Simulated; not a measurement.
# What PBEsol and r²SCAN cost for TlGeF3

The system is a crystal of composition TlGeF3. A relaxation of cell and atoms at the r²SCAN+rVV10 level (10 atoms, 8×8×4 k mesh) needed 3.3 min, on 4 threads of an Arm Neoverse V1. Every run below took under five minutes.

Starting cell: 10 atoms, space group Cmcm, edges of 6.083, 6.083 and 8.424 Å, angles of 90°, 90° and 146.9°, 17.01 Å³ per atom. Relaxation of cell and atoms, run with an electronic-structure code. Settings: plane waves to 500 eV with PAW; an 8×8×4 k mesh; no spin polarisation. r²SCAN+rVV10 took 3.3 min on 4 threads of an Arm Neoverse V1. Result: relaxed volume 16.84 Å³/atom, gap 1.89 eV.

Starting cell: 10 atoms, space group Cmcm, edges of 6.496, 6.496 and 8.959 Å, angles of 90°, 90° and 145.9°, 21.19 Å³ per atom. Relaxation of cell and atoms, computed with an electronic-structure code. Settings: plane waves to 420 eV with PAW; a 6×6×2 k mesh; no spin polarisation. PBEsol took 64 s on 4 threads of an Arm Neoverse V1. Result: relaxed volume 17.01 Å³/atom, gap 1.65 eV.

The r²SCAN+rVV10 run was launched with `dft run input.yaml --threads 4 --pin off --max-ram 4608MiB --backend cpu --events-out ev --progress --plain --runs-dir out`.

Times are wall-clock times, each measured once on a shared host, where other jobs can slow it. The times of the program are those of a development build of December 2026. Gaps are read on the k mesh, which can miss the band edges. Results belong to these settings; their convergence is not shown here.
